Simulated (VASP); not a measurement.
# Timings for Cs2KTaF6: PBEsol and r²SCAN

The system is a crystal of composition Cs2KTaF6. A relaxation of cell and atoms at the r²SCAN-D4 level (10 atoms, 4×4×4 k mesh) took 44 min in VASP, with 1 MPI rank on an AMD EPYC (Zen 5).

Starting cell: 10 atoms, space group Fm-3m, edges of 6.658 Å, angles of 60°, 20.87 Å³ per atom. Relaxations of cell and atoms, run with VASP 6.6.1. Settings: no spin polarisation.
- PBEsol (plane waves to 600 eV with PAW (Cs_sv, F, K_sv, Ta_pv); 5×5×5 mesh): 12 min with 1 MPI rank on an Intel Xeon; relaxed volume 19.47 Å³/atom, no gap
- r²SCAN-D4 (plane waves to 660 eV with PAW (Cs_sv, F, K_sv, Ta_pv); 4×4×4 mesh): 44 min with 1 MPI rank on an AMD EPYC (Zen 5); relaxed volume 19.51 Å³/atom, no gap

No cost ratio is given, since the runs differ in hardware and settings. The time of r²SCAN-D4 includes a first relaxation with PBE, which took 6.0 min.

Each step of the r²SCAN-D4 run was launched with `mpirun -np 1 vasp_std > vasp.out`.

Times are wall-clock times, each measured once on a shared host, where other jobs can slow it. The results hold for the settings shown, and need not be converged.
